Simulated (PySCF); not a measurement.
# Timings for C2H7AlF2S: B97-D, PBE0 and more

C2H7AlF2S (SMILES FC[S+]([AlH3-])CF) has 13 atoms, and is taken here as neutral and with spin multiplicity 1. An NMR calculation at the PBE0/pcSseg-1 level (151 basis functions) took 17 s in PySCF, on 1 thread of an Intel Xeon Platinum 8581C (Emerald Rapids). Every run below took under a minute.

Neighbour distances include: Al–S 2.82 Å, C–S 1.81 Å, C–F 1.36 Å, Al–H 1.55 to 1.57 Å. NMR calculations, run with PySCF 2.14.0 (with in-house routines). Settings: density fitting. Each one ran with 1 thread of an Intel Xeon Platinum 8581C (Emerald Rapids).

| Method | Basis | Mean C shielding (ppm) | Mean H shielding (ppm) | HOMO–LUMO gap (eV) | Wall time | Notes |
| --- | --- | --- | --- | --- | --- | --- |
| B97-D | pcSseg-1 (151 functions) | 87.0 | 26.56 | 5.80 | 15 s | continuum solvent, water; also field gradients |
| OLYP | ANO-RCC-VDZP (127 functions) | 94.8 | 26.72 | 4.77 | 54 s |  |
| PBE0 | pcSseg-1 (151 functions) | 96.4 | 26.54 | 7.16 | 17 s | also field gradients |

No ratio to B97-D/pcSseg-1 is drawn for PBE0/pcSseg-1, since the runs differ in settings.

Times are wall-clock times, each measured once on a shared host, where other jobs can slow it. Results belong to these settings; their convergence is not shown here.
